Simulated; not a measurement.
# What r²SCAN and CCSD(T) cost for C4H5NS2

C4H5NS2 (SMILES Cc1sncc1S) has 12 atoms, and is taken here as neutral and with spin multiplicity 1. A run at the CCSD(T)/def2-SVP level (131 basis functions) needed 17 s, on 4 threads of an Arm Neoverse V1. Every run below took under a minute.

Neighbour distances include: N–S 1.67 Å, C–S 1.73 to 1.78 Å, C–N 1.31 Å, C–C 1.38 to 1.50 Å. Single points, run with an electronic-structure code. Hardware for each run: 4 threads of an Arm Neoverse V1.

| Method | Basis | Energy (hartree) | Correlation energy (hartree) | Wall time | Notes |
| --- | --- | --- | --- | --- | --- |
| MP2 | def2-TZVPP (309 functions) | −1005.16808 | −1.20096 | 8.7 s | 15 frozen orbitals |
| CCSD(T) | def2-SVP (131 functions) | −1004.50227 | −1.05401 | 17 s | 15 frozen orbitals |

No cost ratio is given, since the runs differ in settings.

Another geometry was used too. Neighbour distances include: N–S 1.63 Å, C–S 1.73 to 1.76 Å, C–N 1.30 Å, C–C 1.37 to 1.48 Å. Single point, run with an electronic-structure code. Settings: def2-SVP (131 functions); no search from other starts. r²SCAN-D4 took 1.9 s on 4 threads of an Arm Neoverse V1. Result: energy −1005.97933 hartree.

The CCSD(T)/def2-SVP run was launched with `dft run input.yaml --threads 4 --pin off --max-ram 7830MiB --events-out events.jsonl --progress --plain --runs-dir runs`.

Times are wall-clock times, each measured once on a host shared with other jobs, which makes it rough. The program was a development build of December 2026, and later builds may differ in speed. Unless noted, its times include a search for a lower state from other starts. The results hold for the settings shown, and need not be converged.
